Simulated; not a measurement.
# The cost of calculations on C2HFN

C2HFN (SMILES [CH+]=[N+]=[C-]F) has 5 atoms, and is taken here with a charge of +1 and with spin multiplicity 1. A run at the r²SCAN-D4/def2-SVP level (61 basis functions) finished in 1.9 s, on 1 thread of an Intel Xeon at 2.5 GHz (Skylake/Cascade Lake). Every run below took under ten seconds.

Neighbour distances: C–F 1.25 Å, C–N 1.17 to 1.30 Å, C–H 1.07 Å. Single points, run with an electronic-structure code. Hardware for each run: 1 thread of an Intel Xeon at 2.5 GHz (Skylake/Cascade Lake).
- r²SCAN-D4 (def2-SVP, 61 functions; no search from other starts): 1.9 s; energy −230.61885 hartree
- HF (STO-3G, 21 functions): 0.22 s; energy −226.73574 hartree

No cost ratio is given, since the runs differ in settings.

The r²SCAN-D4/def2-SVP run was launched with `dft run input.yaml --threads 1 --pin off --max-ram 2610MiB --events-out events.jsonl --progress --plain --runs-dir runs`.

Times are wall-clock times, each measured once on a shared host, where other jobs can slow it. The times of the program are those of a development build of December 2026. Unless noted, its times include a search for a lower state from other starts. The results hold for the settings shown, and need not be converged.
